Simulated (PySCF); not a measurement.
# How long does PBE0 take for C8H16NP?

C8H16NP (SMILES CN=P12CCC(CC1)CC2) has 26 atoms, and is taken here as neutral and with spin multiplicity 1. An NMR calculation at the PBE0/pcSseg-1 level (257 basis functions) took 68 s in PySCF, on 1 thread of an Arm Neoverse V2. Every run below took under five minutes.

Neighbour distances include: P–N 1.56 Å, C–P 1.81 to 1.85 Å, C–N 1.43 Å, C–C 1.54 Å. NMR calculations, computed with PySCF 2.14.0 (with in-house routines). Settings: pcSseg-1 (257 functions); density fitting. Each one ran with 1 thread of an Arm Neoverse V2.
- KT3: 91 s; mean C shielding 154.7 ppm, mean H shielding 29.41 ppm, HOMO–LUMO gap 4.19 eV
- PBE0 (continuum solvent, methanol): 68 s; mean C shielding 159.0 ppm, mean H shielding 29.38 ppm, HOMO–LUMO gap 6.92 eV

No cost ratio is given, since the runs differ in settings.

Times are wall-clock times, each measured once on a host shared with other jobs, which makes it rough. The results hold for the settings shown, and need not be converged.
